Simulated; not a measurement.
# C4H4BCl3 at 3 levels of theory: results, times and hardware

C4H4BCl3 (SMILES ClB(Cl)C1CC=C1Cl) has 12 atoms, and is taken here as neutral and with spin multiplicity 1. A run at the CCSD(T)/def2-SVP level (144 basis functions) took 28 s, on 4 threads of an Arm Neoverse V1. Every run below took under a minute.

Neighbour distances include: C–Cl 1.72 Å, B–Cl 1.76 Å, C–C 1.34 to 1.58 Å, B–C 1.57 Å. Single points, computed with an electronic-structure code. Hardware for each run: 4 threads of an Arm Neoverse V1.

| Method | Basis | Energy (hartree) | Correlation energy (hartree) | Wall time | Notes |
| --- | --- | --- | --- | --- | --- |
| MP2 | def2-TZVPP (337 functions) | −1558.42090 | −1.30615 | 14 s | 20 frozen orbitals |
| CCSD(T) | def2-SVP (144 functions) | −1557.56782 | −1.11663 | 28 s | 20 frozen orbitals |

No ratio is drawn from the two times, since the runs differ in settings.

Another geometry was used too. Neighbour distances include: C–Cl 1.70 Å, B–Cl 1.71 to 1.72 Å, C–C 1.33 to 1.56 Å, B–C 1.59 Å. Single point, computed with an electronic-structure code. Settings: def2-SVP (144 functions); no search from other starts. r²SCAN-D4 took 2.6 s on 4 threads of an Arm Neoverse V1. Result: energy −1559.56673 hartree.

The CCSD(T)/def2-SVP run was launched with `dft run input.yaml --threads 4 --pin off --max-ram 7830MiB --events-out events.jsonl --progress --plain --runs-dir runs`.

Times are wall-clock times, each measured once on a shared host, where other jobs can slow it. The program was a development build of December 2026, and later builds may differ in speed. Unless noted, its times include a search for a lower state from other starts. Results belong to these settings; their convergence is not shown here.
